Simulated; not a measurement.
# The cost of calculations on C7H7Cl3HfO2

C7H7Cl3HfO2 has 20 atoms, and is taken here as neutral and with spin multiplicity 3, which need not be its ground state. A run at the PBE0-D4/def2-TZVP level (472 basis functions) needed 15 s, on one NVIDIA H100 GPU and 2 threads of an AMD EPYC 7R13 (Zen 3).

Neighbour distances include: Hf–Cl 2.36 to 2.37 Å, Hf–C 2.51 to 2.53 Å, C–O 1.22 to 1.43 Å, C–C 1.42 to 1.49 Å. Single points, computed with an electronic-structure code. Settings: def2-TZVP (472 functions); unrestricted; no search from other starts; density fitting; core potential. Each one ran with one NVIDIA H100 GPU and 2 threads of an AMD EPYC 7R13 (Zen 3).

| Method | Energy (hartree) | Wall time | Notes |
| --- | --- | --- | --- |
| PBE-D4 | −1849.36684 | 10 s | started from an earlier run |
| r²SCAN-D4 | −1850.10540 | 13 s | started from an earlier run |
| PBE0-D4 | −1849.45052 | 15 s |  |

No ratio to PBE-D4 is drawn for r²SCAN-D4 or PBE0-D4, because of different settings or a start from an earlier run.

The PBE0-D4 run was launched with `dft run in.yaml --threads 2 --pin off --events-out ev --progress --plain --max-ram 32768MiB --backend cuda --devices 0, --max-vram 18GiB`.

Each time is the wall time of a single run on a shared host, where other jobs can slow it. Other jobs may have used the GPU too. The times of the program are those of a development build of December 2026. Results belong to these settings; their convergence is not shown here.
